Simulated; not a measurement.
# The cost of calculations on WH5Cl2F

WH5Cl2F has 9 atoms, and is taken here as neutral and with spin multiplicity 1. A geometry optimisation at the B3LYP/def2-SVP level (107 basis functions) needed 94 s, on 2 threads of an Intel Xeon Platinum 8488C (Sapphire Rapids). Every run below took under five minutes.

Neighbour distances at the start: W–Cl 2.29 Å, W–F 1.87 Å, W–H 1.67 to 1.69 Å, Cl–H 1.33 Å. No bond of normal length joins WH4ClF and HCl, which come within 2.12 Å. Geometry optimisation, run with an electronic-structure code. Settings: def2-SVP (107 functions); core potential. B3LYP took 94 s on 2 threads of an Intel Xeon Platinum 8488C (Sapphire Rapids). Result: energy −1090.05659 hartree, dipole 2.36 D.

Neighbour distances at the start: W–Cl 2.24 Å, W–F 1.88 Å, W–H 1.69 to 1.74 Å, Cl–H 1.34 Å. No bond of normal length joins WH4ClF and HCl, which come within 2.12 Å. Geometry optimisation, run with an electronic-structure code. Settings: def2-SVP (107 functions); core potential. PBE took 42 s on 2 threads of an Arm Neoverse N1. Result: energy −1089.54040 hartree, dipole 1.55 D.

The B3LYP run was launched with `dft run input.yaml --threads 2 --pin off --max-ram 3072MiB --backend cpu --events-out ev --progress --plain --runs-dir out`.

Times are wall-clock times, each measured once on a shared host, where other jobs can slow it. The program was a development build of December 2026, and later builds may differ in speed. Unless noted, its times include a search for a lower state from other starts. Results belong to these settings; their convergence is not shown here.
